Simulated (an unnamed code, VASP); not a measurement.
# Au2SO2: results and run times by method

The system is a crystal of composition Au2SO2. A run at the r²SCAN level (5 atoms, 11×11×6 k mesh) took 24 min in VASP, with 1 MPI rank on an AMD EPYC (Zen 5).

Cell: 5 atoms, space group P-3m1, edges of 3.582, 3.582 and 6.139 Å, angles of 90°, 90° and 120°, 13.64 Å³ per atom. Single point with forces and stress, computed with the unnamed code. Settings: plane waves to 420 eV with PAW; a 6×6×3 k mesh; no spin polarisation; PBE. Result: no gap, pressure 13.6 GPa, largest force 3.280 eV/Å.

The forces show that the atoms are well away from equilibrium. A busy host probably lengthened the run of PBE.

Another cell: 5 atoms, space group P-3m1, edges of 3.562, 3.562 and 6.146 Å, angles of 90°, 90° and 60°, 13.51 Å³ per atom. Single point with forces and stress, computed with VASP 6.6.1. Settings: plane waves to 660 eV with PAW (Au, O, S); an 11×11×6 k mesh; no spin polarisation. r²SCAN took 24 min with 1 MPI rank on an AMD EPYC (Zen 5). Result: no gap, pressure 15.7 GPa, largest force 4.140 eV/Å.

The forces show that the atoms are well away from equilibrium. The time of r²SCAN includes a first step with PBE, which took 5.4 min.

Each step of the r²SCAN run was launched with `mpirun -np 1 vasp_std > vasp.out`.

Times are wall-clock times, each measured once on a host shared with other jobs, which makes it rough. The unnamed code was a development build of December 2026. The results hold for the settings shown, and need not be converged.
